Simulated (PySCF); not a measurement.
# C6H10OSi at 2 levels of theory: results, times and hardware

C6H10OSi (SMILES COC1=CC([SiH3])C=C1) has 18 atoms, and is taken here as neutral and with spin multiplicity 1. An NMR calculation at the PBE0/pcSseg-1 level (193 basis functions) finished in 29 s in PySCF, on 1 thread of an Arm Neoverse V1. Every run below took under a minute.

Neighbour distances include: Si–C 1.91 Å, C–O 1.34 to 1.40 Å, C–C 1.36 to 1.48 Å, Si–H 1.49 to 1.50 Å. NMR calculation, run with PySCF 2.14.0 (with in-house routines). Settings: pcSseg-1 (193 functions); density fitting. CAM-B3LYP took 44 s on 1 thread of an Intel Xeon Platinum 8488C (Sapphire Rapids). Result: mean C shielding 72.0 ppm, mean H shielding 26.92 ppm, HOMO–LUMO gap 7.72 eV.

Another geometry was used too. Neighbour distances include: Si–C 1.91 Å, C–O 1.35 to 1.41 Å, C–C 1.36 to 1.50 Å, Si–H 1.49 Å. NMR calculation, computed with PySCF 2.14.0 (with in-house routines). Settings: pcSseg-1 (193 functions); density fitting. PBE0 took 29 s on 1 thread of an Arm Neoverse V1. Result: mean C shielding 75.5 ppm, mean H shielding 26.87 ppm, HOMO–LUMO gap 5.72 eV.

Each time is the wall time of a single run on a host shared with other jobs, which makes it rough. Results belong to these settings; their convergence is not shown here.
